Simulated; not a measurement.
# What r²SCAN and CCSD(T) cost for SnNH2F

SnNH2F (SMILES [NH]=[SnH][F]) has 5 atoms, and is taken here as neutral and with spin multiplicity 1. A run at the CCSD(T)/def2-TZVPP level (140 basis functions) finished in 20 s, on 1 thread of an Intel Xeon 6975P-C (Granite Rapids).

Neighbour distances: Sn–F 1.98 Å, Sn–N 1.95 Å, Sn–H 1.73 Å, N–H 1.04 Å. Single points, run with an electronic-structure code. Settings: core potential. Each one ran with 1 thread of an Intel Xeon 6975P-C (Granite Rapids).

| Method | Basis | Energy (hartree) | Correlation energy (hartree) | HOMO–LUMO gap (eV) | Dipole (D) | Wall time | Notes |
| --- | --- | --- | --- | --- | --- | --- | --- |
| PBE0 | def2-TZVPD (151 functions) | −369.96757 | – | 5.00 | 1.84 | 2.7 s | also forces |
| CCSD(T) | def2-TZVPP (140 functions) | −369.22983 | −0.82696 | – | – | 20 s | 6 frozen orbitals |

No ratio is drawn from the two times, since the runs differ in settings.

Another geometry was used too. Neighbour distances: Sn–F 2.00 Å, Sn–N 1.87 Å, Sn–H 1.72 Å, N–H 1.03 Å. Single point, run with an electronic-structure code. Settings: def2-SVP (64 functions); no search from other starts; core potential. r²SCAN-D4 took 0.83 s on 1 thread of an Intel Xeon 6975P-C (Granite Rapids). Result: energy −369.91569 hartree, HOMO–LUMO gap 3.87 eV.

The CCSD(T)/def2-TZVPP run was launched with `dft run input.yaml --threads 1 --pin off --max-ram 2610MiB --events-out events.jsonl --progress --plain --runs-dir runs`.

Times are wall-clock times, each measured once on a shared host, where other jobs can slow it. The times of the program are those of a development build of December 2026. Unless noted, its times include a search for a lower state from other starts. Results belong to these settings; their convergence is not shown here.
